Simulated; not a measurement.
# C3H2B: results and run times by method

C3H2B has 6 atoms, and is taken here with a charge of +1 and with spin multiplicity 1. A run at the CCSD(T)/def2-TZVPP level (152 basis functions) finished in 45 s, on 2 threads of an Arm Neoverse V1. Every run below took under five minutes.

Neighbour distances: C–C 1.24 to 1.29 Å, B–C 1.40 Å, C–H 1.07 Å, B–H 1.17 Å. Single points, run with an electronic-structure code. Settings: def2-TZVPP (152 functions). Hardware for each run: 2 threads of an Arm Neoverse V1.

| Method | Energy (hartree) | Correlation energy (hartree) | HOMO–LUMO gap (eV) | Wall time | Notes |
| --- | --- | --- | --- | --- | --- |
| PBE-D4 | −139.71355 | – | – | 57 s |  |
| r²SCAN-D4 | −139.81271 | – | – | 77 s |  |
| B3LYP-D4 | −139.91936 | – | – | 48 s |  |
| PBE0-D4 | −139.71650 | – | 1.71 | 38 s |  |
| ωB97M-V | −139.84440 | – | – | 3.2 min |  |
| CCSD(T) | −139.56940 | −0.54565 | – | 45 s | 4 frozen orbitals |

With matching settings and hardware, r²SCAN-D4 took about 1.3 times as long as PBE-D4, ωB97M-V about 3.3 times and CCSD(T) about 0.78 times. A ratio under one can come from fewer iterations or a quieter host.

The CCSD(T) run was launched with `dft run in.yaml --threads 2 --pin off --events-out ev --progress --plain --max-ram 4352MiB`.

Each time is the wall time of a single run on a shared host, where other jobs can slow it. The times of the program are those of a development build of December 2026. Unless noted, its times include a search for a lower state from other starts. The results hold for the settings shown, and need not be converged.
